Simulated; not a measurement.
# AlB2H2Cl: results and run times by method

AlB2H2Cl has 6 atoms, and is taken here as neutral and with spin multiplicity 1. A run at the CCSD(T)/def2-TZVPP level (174 basis functions) took 21 s, on 2 threads of an Arm Neoverse V2. Every run below took under a minute.

Neighbour distances include: B–Cl 1.76 Å, Al–B 2.04 to 2.10 Å, B–B 1.60 Å, Al–H 1.85 Å. Single points, run with an electronic-structure code. Settings: def2-TZVPP (174 functions). Hardware for each run: 2 threads of an Arm Neoverse V2.

| Method | Energy (hartree) | Correlation energy (hartree) | HOMO–LUMO gap (eV) | Wall time | Notes |
| --- | --- | --- | --- | --- | --- |
| PBE-D4 | −753.11845 | – | – | 1.6 s |  |
| r²SCAN-D4 | −753.42376 | – | – | 3.4 s |  |
| B3LYP-D4 | −753.56582 | – | – | 2.3 s |  |
| PBE0-D4 | −753.18014 | – | 2.50 | 2.2 s |  |
| ωB97M-V | −753.44563 | – | – | 7.5 s |  |
| CCSD(T) | −752.44558 | −0.54235 | – | 21 s | 12 frozen orbitals |

With matching settings and hardware, r²SCAN-D4 took about 2.2 times as long as PBE-D4, ωB97M-V about 4.8 times and CCSD(T) about 13 times.

The CCSD(T) run was launched with `dft run in.yaml --threads 2 --pin off --events-out ev --progress --plain --max-ram 4352MiB`.

Times are wall-clock times, each measured once on a shared host, where other jobs can slow it. The program was a development build of December 2026, and later builds may differ in speed. Unless noted, its times include a search for a lower state from other starts. Results belong to these settings; their convergence is not shown here.
